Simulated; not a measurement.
# Timings for BSi2H5F2: HF and r²SCAN

BSi2H5F2 (SMILES [BH3-][Si+](F)[SiH2]F) has 10 atoms, and is taken here as neutral and with spin multiplicity 1. A run at the r²SCAN-D4/def2-SVP level (103 basis functions) needed 0.82 s, on 2 threads of an Intel Xeon 6975P-C (Granite Rapids).

Neighbour distances include: Si–Si 2.32 Å, Si–F 1.62 to 1.64 Å, B–Si 1.95 Å, Si–H 1.47 Å. Single points, computed with an electronic-structure code. Hardware for each run: 2 threads of an Intel Xeon 6975P-C (Granite Rapids).

| Method | Basis | Energy (hartree) | HOMO–LUMO gap (eV) | Wall time | Notes |
| --- | --- | --- | --- | --- | --- |
| r²SCAN-D4 | def2-SVP (103 functions) | −806.04279 | 3.10 | 0.82 s | no search from other starts |
| HF | STO-3G (38 functions) | −794.54105 | – | 0.14 s |  |

No ratio is drawn from the two times, since the runs differ in settings.

The r²SCAN-D4/def2-SVP run was launched with `dft run input.yaml --threads 2 --pin off --max-ram 4350MiB --events-out events.jsonl --progress --plain --runs-dir runs`.

Times are wall-clock times, each measured once on a host shared with other jobs, which makes it rough. The program was a development build of December 2026, and later builds may differ in speed. Unless noted, its times include a search for a lower state from other starts. Results belong to these settings; their convergence is not shown here.
